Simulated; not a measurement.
# The cost of calculations on C6H9NO

C6H9NO (SMILES NC1=CC(O)=CCC1) has 17 atoms, and is taken here as neutral and with spin multiplicity 1. A run at the CCSD(T)/def2-SVP level (157 basis functions) finished in 2.5 min, on 2 threads of an Intel Xeon at 2.5 GHz (Skylake/Cascade Lake). Every run below took under five minutes.

Neighbour distances include: C–O 1.37 Å, C–N 1.38 Å, C–C 1.36 to 1.53 Å, O–H 0.97 Å. Single points, run with an electronic-structure code. Each run used 2 threads of an Intel Xeon at 2.5 GHz (Skylake/Cascade Lake).
- MP2 (def2-TZVPP, 374 functions; 8 frozen orbitals): 51 s; energy −363.28691 hartree, correlation energy −1.42398 hartree
- CCSD(T) (def2-SVP, 157 functions; 8 frozen orbitals): 2.5 min; energy −362.71890 hartree, correlation energy −1.26389 hartree

No ratio is drawn from the two times, since the runs differ in settings.

Another geometry was used too. Neighbour distances include: C–O 1.37 Å, C–N 1.38 Å, C–C 1.34 to 1.53 Å, O–H 0.96 Å. Single point, computed with an electronic-structure code. Settings: def2-SVP (157 functions); no search from other starts. r²SCAN-D4 took 6.3 s on 2 threads of an Intel Xeon at 2.5 GHz (Skylake/Cascade Lake). Result: energy −363.53168 hartree, HOMO–LUMO gap 3.52 eV.

The CCSD(T)/def2-SVP run was launched with `dft run input.yaml --threads 2 --pin off --max-ram 5220MiB --events-out events.jsonl --progress --plain --runs-dir runs`.

Each time is the wall time of a single run on a shared host, where other jobs can slow it. The times of the program are those of a development build of December 2026. Unless noted, its times include a search for a lower state from other starts. The results hold for the settings shown, and need not be converged.
